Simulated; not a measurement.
# Pb2SeS at 2 levels of theory: results, times and hardware

The system is a crystal of composition Pb2SeS. A run at the HSE06 level (16 atoms, 4×4×4 k mesh) finished in 50 min, on 8 threads of an Intel Xeon at 2.7 GHz.

Cell: 16 atoms, space group C2/m, edges of 7.191, 7.176 and 8.300 Å, angles of 90°, 106.8° and 99.5°, 25.25 Å³ per atom. Single points with forces, stress and bands on a path, run with an electronic-structure code. Settings: plane waves to 420 eV with PAW; no spin polarisation.

| Method | k mesh | Gap (eV) | Pressure (GPa) | Largest force (eV/Å) | Wall time | Hardware |
| --- | --- | --- | --- | --- | --- | --- |
| LDA-D3(BJ) | 6×6×6 | 0.06 | 0.0 | 0.001 | 3.8 min | 4 threads, Intel Xeon at 2.5 GHz (Skylake/Cascade Lake) |
| HSE06 | 4×4×4 | 0.38 | 6.8 | 0.016 | 50 min | 8 threads, Intel Xeon at 2.7 GHz |

No ratio is drawn from the two times, since the runs differ in hardware and settings.

The HSE06 run was launched with `dft run input.yaml --threads 8 --pin off --max-ram 20480MiB --backend cpu --events-out ev --progress --plain --runs-dir out`.

Each time is the wall time of a single run on a shared host, where other jobs can slow it. The program was a development build of December 2026, and later builds may differ in speed. Gaps are read on the k mesh, which can miss the band edges. Results belong to these settings; their convergence is not shown here.
